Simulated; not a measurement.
# What PBE and HSE06 cost for NaZr2N2SCl

The system is a crystal of composition NaZr2N2SCl. A run at the HSE06 level (7 atoms, 6×6×6 k mesh) needed 6.6 min, on 4 threads of an Arm Neoverse V1. Every run below took under ten minutes.

Cell: 7 atoms, space group R3m, edges of 10.239 Å, angles of 20.6°, 16.58 Å³ per atom. Single points with forces and stress, computed with an electronic-structure code. Settings: no spin polarisation.

| Method | Basis | k mesh | Gap (eV) | Pressure (GPa) | Largest force (eV/Å) | Wall time | Hardware | Notes |
| --- | --- | --- | --- | --- | --- | --- | --- | --- |
| PBE | PAW, 420 eV | 8×8×8 | 1.34 | 1.3 | 0.121 | 11 s | 4 threads, Arm Neoverse V1 | also bands on a path |
| r²SCAN | PAW, 500 eV | 6×6×6 | 1.47 | 0.0 | 0.002 | 16 s | 2 threads, Arm Neoverse V1 |  |
| HSE06 | PAW, 420 eV | 6×6×6 | 2.02 | −1.3 | 0.338 | 6.6 min | 4 threads, Arm Neoverse V1 | also bands on a path |
| PBE0 | PAW, 420 eV | 6×6×6 | 2.72 | −1.3 | 0.337 | 6.6 min | 4 threads, Arm Neoverse V1 | also bands on a path |

No ratio to PBE is drawn for r²SCAN, HSE06 or PBE0, since the runs differ in hardware or settings.

Starting cell: 7 atoms, space group R3m, edges of 10.331 Å, angles of 20.5°, 16.86 Å³ per atom. Relaxation of cell and atoms, computed with an electronic-structure code. Further output: fields on a grid. Settings: plane waves to 500 eV with PAW; an 8×8×8 k mesh; no spin polarisation. r²SCAN took 2.0 min on 4 threads of an Arm Neoverse V1. Result: relaxed volume 16.58 Å³/atom, gap 1.62 eV.

The HSE06 run was launched with `dft run input.yaml --threads 4 --pin off --max-ram 5529MiB --backend cpu --events-out ev --progress --plain --runs-dir out`.

Each time is the wall time of a single run on a shared host, where other jobs can slow it. The program was a development build of December 2026, and later builds may differ in speed. Gaps are read on the k mesh, which can miss the band edges. The results hold for the settings shown, and need not be converged.
